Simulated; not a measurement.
# How long does CCSD(T) take for Si2N3H9?

Si2N3H9 (SMILES N[SiH2]N(N)[SiH3]) has 14 atoms, and is taken here as neutral and with spin multiplicity 1. A run at the CCSD(T)/def2-SVP level (123 basis functions) finished in 28 s, on 2 threads of an Intel Xeon at 2.5 GHz (Skylake/Cascade Lake). Every run below took under a minute.

Neighbour distances: Si–N 1.75 to 1.76 Å, N–N 1.45 Å, Si–H 1.51 Å, N–H 1.02 to 1.03 Å. Single points, computed with an electronic-structure code. Hardware for each run: 2 threads of an Intel Xeon at 2.5 GHz (Skylake/Cascade Lake).

| Method | Basis | Energy (hartree) | Correlation energy (hartree) | Wall time | Notes |
| --- | --- | --- | --- | --- | --- |
| MP2 | def2-TZVPP (303 functions) | −747.47522 | −0.89618 | 25 s | 13 frozen orbitals |
| CCSD(T) | def2-SVP (123 functions) | −746.96776 | −0.80039 | 28 s | 13 frozen orbitals |

No ratio is drawn from the two times, since the runs differ in settings.

Another geometry was used too. Neighbour distances: Si–N 1.73 Å, N–N 1.44 Å, Si–H 1.46 to 1.47 Å, N–H 1.01 to 1.02 Å. Single point, computed with an electronic-structure code. Settings: def2-SVP (123 functions); no search from other starts. r²SCAN-D4 took 7.3 s on 2 threads of an Intel Xeon at 2.5 GHz (Skylake/Cascade Lake). Result: energy −748.21450 hartree, HOMO–LUMO gap 6.14 eV.

The CCSD(T)/def2-SVP run was launched with `dft run input.yaml --threads 2 --pin off --max-ram 5220MiB --events-out events.jsonl --progress --plain --runs-dir runs`.

Times are wall-clock times, each measured once on a shared host, where other jobs can slow it. The times of the program are those of a development build of December 2026. Unless noted, its times include a search for a lower state from other starts. Results belong to these settings; their convergence is not shown here.
